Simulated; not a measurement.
# The cost of calculations on BH5SeO

BH5SeO has 8 atoms, and is taken here as neutral and with spin multiplicity 1. A run at the CCSD(T)/def2-TZVPP level (180 basis functions) finished in 43 s, on 4 threads of an Arm Neoverse V1. Every run below took under a minute.

Neighbour distances: B–O 1.35 Å, Se–H 1.47 Å, O–H 0.96 Å, B–H 1.20 Å. No bond of normal length joins BH3O and H2Se, which come within 3.09 Å. The geometry need not be a minimum. Single points, run with an electronic-structure code. Each run used 4 threads of an Arm Neoverse V1.

| Method | Basis | Energy (hartree) | Correlation energy (hartree) | HOMO–LUMO gap (eV) | Wall time | Notes |
| --- | --- | --- | --- | --- | --- | --- |
| BLYP-D4 | def2-TZVPP (180 functions) | −2504.71355 | – | – | 1.6 s |  |
| PBE-D4 | def2-TZVPP (180 functions) | −2504.20972 | – | – | 1.8 s |  |
| B97M-V | def2-TZVPP (180 functions) | −2504.24919 | – | – | 6.5 s |  |
| r²SCAN-D4 | def2-TZVPP (180 functions) | −2504.63124 | – | – | 2.7 s |  |
| HF | STO-3G (33 functions) | −2474.67769 | – | – | 0.20 s |  |
| B3LYP-D4 | def2-TZVPP (180 functions) | −2504.75797 | – | – | 2.2 s |  |
| PBE0-D4 | def2-TZVPP (180 functions) | −2504.29669 | – | 7.21 | 2.3 s |  |
| ωB97M-V | def2-TZVPP (180 functions) | −2504.51503 | – | – | 6.0 s |  |
| B2PLYP | def2-TZVPP (180 functions) | −2504.24375 | – | – | 3.5 s | 11 frozen orbitals |
| MP2 | def2-QZVPP (353 functions) | −2503.40069 | −0.97297 | – | 13 s | 11 frozen orbitals |
| RPA@PBE | def2-TZVPP (180 functions) | −2503.37633 | −1.04272 | – | 4.5 s | 11 frozen orbitals |
| CCSD(T) | def2-TZVPP (180 functions) | −2503.06961 | −0.69467 | – | 43 s | 11 frozen orbitals |

On like hardware and at like settings, B2PLYP/def2-TZVPP took about 2.0 times as long as PBE-D4/def2-TZVPP, RPA@PBE/def2-TZVPP about 2.6 times and CCSD(T)/def2-TZVPP about 24 times. No ratio to PBE-D4/def2-TZVPP is drawn for MP2/def2-QZVPP, since the runs differ in settings.

The CCSD(T)/def2-TZVPP run was launched with `dft run in.yaml --threads 4 --pin off --events-out ev --progress --plain --max-ram 9574MiB`.

Times are wall-clock times, each measured once on a host shared with other jobs, which makes it rough. The program was a development build of December 2026, and later builds may differ in speed. Unless noted, its times include a search for a lower state from other starts. Results belong to these settings; their convergence is not shown here.
